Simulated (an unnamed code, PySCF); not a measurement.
# GaSiH4Cl: results and run times by method

GaSiH4Cl (SMILES [SiH3][GaH][Cl]) has 7 atoms, and is taken here as neutral and with spin multiplicity 1. A run at the CCSD(T)/def2-QZVPP level (349 basis functions) took 25 s in the unnamed code, on one NVIDIA H100 GPU and 2 threads of an AMD EPYC 7R13 (Zen 3).

Neighbour distances: Ga–Cl 2.16 Å, Ga–Si 2.40 Å, Ga–H 1.56 Å, Si–H 1.49 Å. Single points, computed with the unnamed code.

| Method | Basis | Energy (hartree) | Correlation energy (hartree) | HOMO–LUMO gap (eV) | Dipole (D) | Wall time | Hardware | Notes |
| --- | --- | --- | --- | --- | --- | --- | --- | --- |
| BLYP-D4 | def2-TZVPP (188 functions) | −2677.08634 | – | 3.74 | – | 1.5 s | 2 threads, AMD EPYC 7R13 (Zen 3) |  |
| revPBE-D4 | def2-TZVPP (188 functions) | −2676.74719 | – | 3.87 | – | 1.6 s | 2 threads, AMD EPYC 7R13 (Zen 3) |  |
| B97M-V | def2-TZVPP (188 functions) | −2676.45964 | – | 4.20 | – | 6.5 s | 2 threads, AMD EPYC 7R13 (Zen 3) |  |
| r²SCAN-D4 | def2-TZVPP (188 functions) | −2676.95116 | – | 4.26 | 2.08 | 3.8 s | 2 threads, AMD EPYC 7R13 (Zen 3) | also forces |
| HSE06-D4 | def2-TZVPP (188 functions) | −2676.47854 | – | 4.95 | – | 2.9 s | 2 threads, AMD EPYC 7R13 (Zen 3) |  |
| LC-ωPBE | def2-TZVPP (188 functions) | −2676.55362 | – | 10.35 | – | 2.2 s | 2 threads, AMD EPYC 7R13 (Zen 3) |  |
| PBE0-D4 | def2-TZVPP (188 functions) | −2676.49414 | – | 5.71 | – | 2.5 s | 2 threads, AMD EPYC 7R13 (Zen 3) |  |
| B2PLYP | def2-TZVPP (188 functions) | −2676.39847 | – | – | – | 3.8 s | 2 threads, AMD EPYC 7R13 (Zen 3) | 19 frozen orbitals |
| RPA@PBE | def2-TZVPP (188 functions) | −2674.96082 | −0.93452 | – | – | 3.1 s | 2 threads, AMD EPYC 7R13 (Zen 3) | 19 frozen orbitals |
| CCSD(T) | def2-TZVPP (188 functions) | −2674.69181 | −0.60565 | – | – | 6.0 s | 1 × NVIDIA H100 + 2 threads, AMD EPYC 7R13 (Zen 3) | 19 frozen orbitals |
| CCSD(T) | def2-QZVPP (349 functions) | −2675.01354 | −0.86539 | – | – | 25 s | 1 × NVIDIA H100 + 2 threads, AMD EPYC 7R13 (Zen 3) | 19 frozen orbitals |

With matching settings and hardware, PBE0-D4/def2-TZVPP took about 1.7 times as long as BLYP-D4/def2-TZVPP, B2PLYP/def2-TZVPP about 2.5 times and RPA@PBE/def2-TZVPP about 2.1 times. No ratio to BLYP-D4/def2-TZVPP is drawn for r²SCAN-D4/def2-TZVPP, CCSD(T)/def2-TZVPP or CCSD(T)/def2-QZVPP, since the runs differ in hardware or settings.

Another geometry was used too. Neighbour distances: Ga–Cl 2.10 Å, Ga–Si 2.41 Å, Ga–H 1.63 Å, Si–H 1.47 to 1.48 Å. Single points, run with PySCF 2.14.0. Hardware for each run: 1 thread of an Arm Neoverse V1.

| Method | Basis | Energy (hartree) | Correlation energy (hartree) | HOMO–LUMO gap (eV) | Dipole (D) | Notes |
| --- | --- | --- | --- | --- | --- | --- |
| SVWN5 | def2-SVPD (121 functions) | −2670.81613 | – | 3.66 | 1.87 | also forces |
| HF | def2-SVP (88 functions) | −2673.57274 | – | 11.24 | 1.78 | also forces |
| PBE0 | def2-SVP (88 functions) | −2675.97750 | – | 5.74 | 1.61 | also forces |
| MP2 | 3-21G (56 functions) | −2661.02487 | −0.13545 | – | – | 19 frozen orbitals; also forces |
| CCSD(T) | 6-31G* (76 functions) | −2674.20999 | −0.47647 | – | – | 19 frozen orbitals |

The CCSD(T)/def2-QZVPP run was launched with `dft run in.yaml --threads 2 --pin off --events-out ev --progress --plain --max-ram 32768MiB --backend cuda --devices 0, --max-vram 18GiB`.

Each time is the wall time of a single run on a host shared with other jobs, which makes it rough. Other jobs may have used the GPU too. The unnamed code was a development build of December 2026, and later builds may differ in speed. Unless noted, its times include a search for a lower state from other starts. The results hold for the settings shown, and need not be converged.
